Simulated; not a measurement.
# Timings for CH4FGaO: B2GP-PLYP and B97

CH4FGaO has 8 atoms, and is taken here as neutral and with spin multiplicity 3, which need not be its ground state. A run at the B97/aug-pcseg-2 level (289 basis functions) took 63 s, on 2 threads of an Arm Neoverse V1. Every run below took under five minutes.

Neighbour distances include: Ga–F 2.22 Å, Ga–O 1.87 Å, C–F 1.48 Å, C–O 1.33 Å. Single point with forces, run with an electronic-structure code. Settings: cc-pVDZ (89 functions); unrestricted; no search from other starts. B2GP-PLYP (12 frozen orbitals) took 25 s on 2 threads of an Arm Neoverse V1. Result: energy −2139.40396 hartree.

Another geometry was used too. Neighbour distances: Ga–O 2.34 Å, C–O 1.66 Å. No bond of normal length joins its 6 pieces, which come within 1.37 Å. The geometry need not be a minimum. Single point with forces, run with an electronic-structure code. Settings: aug-pcseg-2 (289 functions); unrestricted. B97 took 63 s on 2 threads of an Arm Neoverse V1. Result: energy −2140.05684 hartree, dipole 1.15 D.

The B97/aug-pcseg-2 run was launched with `dft run in.yaml --threads 2 --pin off --events-out ev --progress --plain --max-ram 4352MiB`.

Times are wall-clock times, each measured once on a host shared with other jobs, which makes it rough. The program was a development build of December 2026, and later builds may differ in speed. Unless noted, its times include a search for a lower state from other starts. The results hold for the settings shown, and need not be converged.
